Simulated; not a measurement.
# Timings for CBGe: PBE, CCSDT(Q) and more

CBGe has 3 atoms, and is taken here with a charge of +1 and with spin multiplicity 5, which need not be its ground state. A run at the CCSDT(Q)/cc-pVTZ level (103 basis functions) took 2.2 min, on one NVIDIA H100 GPU and 2 threads of an AMD EPYC 7R13 (Zen 3). Every run below took under five minutes.

Neighbour distances: B–Ge 2.02 Å, B–C 1.40 Å. Single points, run with an electronic-structure code.

| Method | Basis | Energy (hartree) | Correlation energy (hartree) | Wall time | Hardware | Notes |
| --- | --- | --- | --- | --- | --- | --- |
| LDA | cc-pVTZ (103 functions) | −2135.59760 | – | 25 s | 1 × NVIDIA H100 + 2 threads, AMD EPYC 7R13 (Zen 3) | unrestricted |
| PBE | cc-pVTZ (103 functions) | −2139.00648 | – | 18 s | 1 × NVIDIA H100 + 2 threads, AMD EPYC 7R13 (Zen 3) | unrestricted |
| r²SCAN | cc-pVTZ (103 functions) | −2139.36479 | – | 17 s | 1 × NVIDIA H100 + 2 threads, AMD EPYC 7R13 (Zen 3) | unrestricted |
| HF | cc-pVTZ (103 functions) | −2137.49175 | – | 12 s | 1 thread, AMD EPYC 7R13 (Zen 3) | unrestricted |
| B3LYP | cc-pVTZ (103 functions) | −2139.45922 | – | 4.4 s | 1 × NVIDIA H100 + 2 threads, AMD EPYC 7R13 (Zen 3) | unrestricted |
| PBE0 | cc-pVTZ (103 functions) | −2139.06563 | – | 4.0 s | 1 × NVIDIA H100 + 2 threads, AMD EPYC 7R13 (Zen 3) | unrestricted |
| ωB97M-V | cc-pVTZ (103 functions) | −2139.27760 | – | 10 s | 1 × NVIDIA H100 + 2 threads, AMD EPYC 7R13 (Zen 3) | unrestricted |
| B2PLYP | cc-pVTZ (103 functions) | −2138.93904 | – | 20 s | 1 × NVIDIA H100 + 2 threads, AMD EPYC 7R13 (Zen 3) | 16 frozen orbitals; unrestricted |
| MP2 | def2-SVP (60 functions) | −2137.39613 | −0.27857 | 8.0 s | 1 thread, Arm Neoverse V1 | 11 frozen orbitals; unrestricted; also forces |
| RPA@PBE | cc-pVTZ (103 functions) | −2137.86734 | −0.44044 | 21 s | 1 × NVIDIA H100 + 2 threads, AMD EPYC 7R13 (Zen 3) | 16 frozen orbitals; unrestricted |
| MRCISD+Q(10,11) | cc-pVDZ (55 functions) | −2137.60711 | – | 2.1 min | 1 thread, Arm Neoverse V1 | frozen core; restricted open-shell |
| CCSD(T) | cc-pVTZ (103 functions) | −2137.72501 | −0.23745 | 29 s | 1 × NVIDIA H100 + 2 threads, AMD EPYC 7R13 (Zen 3) | 16 frozen orbitals; restricted open-shell |
| CCSDT(Q) | cc-pVTZ (103 functions) | −2137.72859 | −0.24103 | 2.2 min | 1 × NVIDIA H100 + 2 threads, AMD EPYC 7R13 (Zen 3) | 16 frozen orbitals; restricted open-shell |

No ratio to PBE/cc-pVTZ is drawn for the higher levels, because of different hardware or settings or searches for a lower state. CCSDT(Q)/cc-pVTZ lies 3.58 millihartree below CCSD(T)/cc-pVTZ. The T1 diagnostic reaches 0.055, so coupled cluster is less dependable here than usual.

The CCSDT(Q)/cc-pVTZ run was launched with `dft run in.yaml --threads 2 --pin off --events-out ev --progress --plain --max-ram 24576MiB --backend cuda --devices 0, --max-vram 18GiB`.

Each time is the wall time of a single run on a host shared with other jobs, which makes it rough. Other jobs may have used the GPU too. The program was a development build of December 2026, and later builds may differ in speed. Unless noted, its times include a search for a lower state from other starts. The results hold for the settings shown, and need not be converged.
